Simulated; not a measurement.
# What PBEsol and HSE06 cost for K16Br13Cl3

The system is a periodic cell of composition K16Br13Cl3. A run at the HSE06 level (64 atoms, 1×1×1 k mesh) needed 21 s, on one NVIDIA GB200 GPU and 8 threads of an Arm Neoverse V2.

Cell: 64 atoms, space group Pm, edges of 12.991 Å, angles of 90°, 34.26 Å³ per atom. Single point with forces, populations and analysis of states, run with an electronic-structure code. Settings: plane waves to 420 eV with PAW; a 1×1×1 k mesh; no spin polarisation. HSE06 took 21 s on one NVIDIA GB200 GPU and 8 threads of an Arm Neoverse V2. Result: gap 5.75 eV, largest force 0.016 eV/Å.

Starting cell: 64 atoms, space group P1, edges of 12.984 Å, angles of 90°, 34.20 Å³ per atom. Relaxation of the atoms and part of the cell, run with an electronic-structure code. Further output: populations. Settings: plane waves to 420 eV with PAW; a 1×1×1 shifted k mesh; no spin polarisation; symmetry off. PBEsol took 4.4 s on one NVIDIA GB200 GPU and 8 threads of an Arm Neoverse V2. Result: relaxed volume 34.26 Å³/atom, gap 4.87 eV.

The HSE06 run was launched with `dft run in.yaml --threads 8 --pin off --max-ram 118750MiB --runs-dir r --events-out ev --progress --plain --backend cuda --devices 0, --max-vram 170GiB`.

Each time is the wall time of a single run on a shared host, where other jobs can slow it. Other jobs may have used the GPU too. The times of the program are those of a development build of December 2026. Gaps are read on the k mesh, which can miss the band edges. The results hold for the settings shown, and need not be converged.
